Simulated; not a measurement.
# What PBE and r²SCAN cost for BeTl2Al4

The system is a crystal of composition BeTl2Al4. A run at the r²SCAN level (7 atoms, 6×8×6 k mesh) finished in 4.5 min, on 1 thread of an Intel Xeon Platinum 8488C (Sapphire Rapids). Every run below took under five minutes.

Cell: 7 atoms, space group Pm, edges of 5.352, 3.930 and 7.233 Å, angles of 90°, 103.4° and 90°, 21.14 Å³ per atom. Single points with forces, stress, bands on a path, DOS, Bader charges and populations, run with an electronic-structure code. Settings: a 6×8×6 k mesh; no spin polarisation. Each one ran with 1 thread of an Intel Xeon Platinum 8488C (Sapphire Rapids).
- PBE (plane waves to 420 eV with PAW): 3.3 min; no gap, pressure 0.0 GPa, largest force 0.003 eV/Å
- r²SCAN (plane waves to 500 eV with PAW): 4.5 min; no gap, pressure −1.3 GPa, largest force 0.130 eV/Å

No ratio is drawn from the two times, since the runs differ in settings.

The r²SCAN run was launched with `dft run input.yaml --threads 1 --pin off --max-ram 2560MiB --backend cpu --events-out ev --progress --plain --runs-dir out`.

Each time is the wall time of a single run on a host shared with other jobs, which makes it rough. The times of the program are those of a development build of December 2026. Results belong to these settings; their convergence is not shown here.
